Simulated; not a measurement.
How long does BHLYP take for WH3F5?

WH3F5 has 9 atoms, and is taken here as neutral and with spin multiplicity 1. A geometry optimisation at the BHLYP-D4/def2-SVP level (117 basis functions) took 63 s, on 2 threads of an Arm Neoverse V1. Every run below took under five minutes.

Neighbour distances at the start: W–F 1.84 to 1.85 Å, W–H 1.68 to 1.71 Å, F–H 0.92 Å. No bond of normal length joins WH2F4 and HF, which come within 1.87 Å. Geometry optimisation, computed with an electronic-structure code. Settings: def2-SVP (117 functions); core potential. BHLYP-D4 took 63 s on 2 threads of an Arm Neoverse V1. Result: energy −567.50378 hartree, dipole 2.91 D.

Neighbour distances at the start: W–F 1.85 to 1.86 Å, W–H 1.65 to 1.70 Å, F–H 0.91 Å. No bond of normal length joins WH2F4 and HF, which come within 1.87 Å. Geometry optimisation, run with an electronic-structure code. Settings: def2-SVP (117 functions); core potential. HF took 29 s on 2 threads of an Arm Neoverse V1. Result: energy −564.99934 hartree, dipole 1.96 D.

The BHLYP-D4 run was launched with:
    dft run input.yaml --threads 2 --pin off --max-ram 3072MiB --backend cpu --events-out ev --progress --plain --runs-dir out

Times are wall-clock times, each measured once on a shared host, where other jobs can slow it. The times of the program are those of a development build of December 2026. Unless noted, its times include a search for a lower state from other starts. The results hold for the settings shown, and need not be converged.
